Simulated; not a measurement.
ZnSiNH4F at 11 levels of theory: results, times and hardware

ZnSiNH4F (SMILES [NH2][Zn][SiH2]F) has 8 atoms, and is taken here as neutral and with spin multiplicity 1. A run at the CCSD(T)/def2-TZVPP level (224 basis functions) took 95 s, on 4 threads of an Arm Neoverse V2. Every run below took under five minutes.

Neighbour distances include: Zn–Si 2.36 Å, Zn–N 1.82 Å, Si–F 1.61 Å, Si–H 1.49 Å. Single points, run with an electronic-structure code. Each run used 4 threads of an Arm Neoverse V2.

Method     Basis                       Energy (hartree)  Correlation energy (hartree)  HOMO–LUMO gap (eV)  Dipole (D)  Wall time  Notes
BLYP-D4    def2-TZVPP (224 functions)  −2226.10537       –                             3.74                –           1.6 s
revPBE-D4  def2-TZVPP (224 functions)  −2225.81716       –                             3.78                –           1.6 s
B97M-V     def2-TZVPP (224 functions)  −2225.55901       –                             4.12                –           7.0 s
r²SCAN-D4  def2-TZVPP (224 functions)  −2225.92597       –                             4.24                1.46        3.8 s      also forces
HSE06-D4   def2-TZVPP (224 functions)  −2225.49215       –                             5.02                –           2.6 s
PBE0-D4    def2-TZVPP (224 functions)  −2225.50773       –                             5.80                –           2.2 s
ωB97X-V    def2-TZVPP (224 functions)  −2225.76961       –                             10.14               –           6.5 s
B2PLYP     def2-TZVPP (224 functions)  −2225.54138       –                             –                   –           4.2 s      16 frozen orbitals
MP2        def2-QZVPP (404 functions)  −2224.34421       −1.18850                      –                   –           13 s       16 frozen orbitals
RPA@PBE    def2-TZVPP (224 functions)  −2224.61110       −1.59409                      –                   –           4.0 s      16 frozen orbitals
CCSD(T)    def2-TZVPP (224 functions)  −2224.20967       −1.11288                      –                   –           95 s       16 frozen orbitals

On like hardware and at like settings, B2PLYP/def2-TZVPP took about 2.5 times as long as BLYP-D4/def2-TZVPP, RPA@PBE/def2-TZVPP about 2.4 times and CCSD(T)/def2-TZVPP about 57 times. No ratio to BLYP-D4/def2-TZVPP is drawn for r²SCAN-D4/def2-TZVPP or MP2/def2-QZVPP, since the runs differ in settings.

The CCSD(T)/def2-TZVPP run was launched with:
    dft run in.yaml --threads 4 --pin off --events-out ev --progress --plain --max-ram 10444MiB

Times are wall-clock times, each measured once on a host shared with other jobs, which makes it rough. The times of the program are those of a development build of December 2026. Unless noted, its times include a search for a lower state from other starts. The results hold for the settings shown, and need not be converged.
